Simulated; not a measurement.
# Timings for C4H5Cl2F: HF and r²SCAN

C4H5Cl2F (SMILES FCC(Cl)=CCCl) has 12 atoms, and is taken here as neutral and with spin multiplicity 1. A run at the r²SCAN-D4/def2-SVP level (131 basis functions) took 1.9 s, on 4 threads of an Arm Neoverse V1. Every run below took under ten seconds.

Neighbour distances: C–Cl 1.73 to 1.80 Å, C–F 1.37 Å, C–C 1.33 to 1.50 Å, C–H 1.08 to 1.10 Å. Single points, computed with an electronic-structure code. Each one ran with 4 threads of an Arm Neoverse V1.
- r²SCAN-D4 (def2-SVP, 131 functions; no search from other starts): 1.9 s; energy −1174.97575 hartree
- HF (STO-3G, 48 functions): 0.20 s; energy −1159.68801 hartree

No ratio is drawn from the two times, since the runs differ in settings.

The r²SCAN-D4/def2-SVP run was launched with `dft run input.yaml --threads 4 --pin off --max-ram 7830MiB --events-out events.jsonl --progress --plain --runs-dir runs`.

Times are wall-clock times, each measured once on a shared host, where other jobs can slow it. The times of the program are those of a development build of December 2026. Unless noted, its times include a search for a lower state from other starts. The results hold for the settings shown, and need not be converged.
